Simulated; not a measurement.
VIr at 2 levels of theory: results, times and hardware

The system is a crystal of composition VIr. A run at the r²SCAN level (2 atoms, 16×16×12 k mesh) took 19 s, on 1 thread of an AMD EPYC 7B13 (Zen 3). Every run below took under a minute.

Cell: 2 atoms, space group P4/mmm, edges of 2.770, 2.770 and 3.651 Å, angles of 90°, 14.00 Å³ per atom. Single points, run with an electronic-structure code. Settings: no spin polarisation.

Method  Basis        k mesh    Gap (eV)  Pressure (GPa)  Wall time  Hardware                                        Notes
PBE     PAW, 600 eV  19×19×14  none      –               3.4 s      2 threads, Intel Xeon 6975P-C (Granite Rapids)
r²SCAN  PAW, 500 eV  16×16×12  none      −7.4            19 s       1 thread, AMD EPYC 7B13 (Zen 3)                 also forces and stress

No cost ratio is given, since the runs differ in hardware and settings.

The r²SCAN run was launched with:
    dft run input.yaml --threads 1 --pin off --max-ram 2560MiB --backend cpu --events-out ev --progress --plain --runs-dir out

Times are wall-clock times, each measured once on a shared host, where other jobs can slow it. The times of the program are those of a development build of December 2026. The results hold for the settings shown, and need not be converged.
